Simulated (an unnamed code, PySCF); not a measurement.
# Timings for C3H8OSi: PBE, B3LYP and more

C3H8OSi (SMILES CC=CO[SiH3]) has 13 atoms, and is taken here as neutral and with spin multiplicity 1. An NMR calculation at the B3LYP/pcSseg-2 level (299 basis functions) finished in 72 s in PySCF, on 1 thread of an Arm Neoverse N1.

Neighbour distances include: Si–O 1.68 Å, C–O 1.35 Å, C–C 1.34 to 1.49 Å, Si–H 1.49 Å. NMR calculations, run with PySCF 2.14.0 (with in-house routines). Settings: pcSseg-2 (299 functions); density fitting.
- B97-D: 89 s on 1 thread of an Arm Neoverse N1; mean C shielding 88.1 ppm, mean H shielding 27.48 ppm, HOMO–LUMO gap 4.85 eV
- PBE: 88 s on 1 thread of an Arm Neoverse N1; mean C shielding 86.2 ppm, mean H shielding 27.18 ppm, HOMO–LUMO gap 4.72 eV
- B3LYP: 72 s on 1 thread of an Arm Neoverse N1; mean C shielding 84.9 ppm, mean H shielding 27.49 ppm, HOMO–LUMO gap 6.29 eV
- PBE0: 36 s on 1 thread of an Arm Neoverse V2; mean C shielding 90.1 ppm, mean H shielding 27.33 ppm, HOMO–LUMO gap 6.70 eV

At the same numerical settings on the same kind of machine, B3LYP took about 0.81 times as long as PBE. A ratio under one can come from fewer iterations or a quieter host. No ratio to PBE is drawn for PBE0, since the runs differ in hardware.

Another geometry was used too. Neighbour distances include: Si–O 1.62 Å, C–O 1.35 Å, C–C 1.32 to 1.49 Å, Si–H 1.45 to 1.47 Å. Single point, computed with the unnamed code. Settings: def2-SVP (114 functions); no search from other starts. r²SCAN-D4 result: energy −483.46497 hartree.

The r²SCAN-D4/def2-SVP run was launched with `dft run input.yaml --threads 2 --pin off --max-ram 4350MiB --events-out events.jsonl --progress --plain --runs-dir runs`.

Times are wall-clock times, each measured once on a shared host, where other jobs can slow it. Results belong to these settings; their convergence is not shown here.
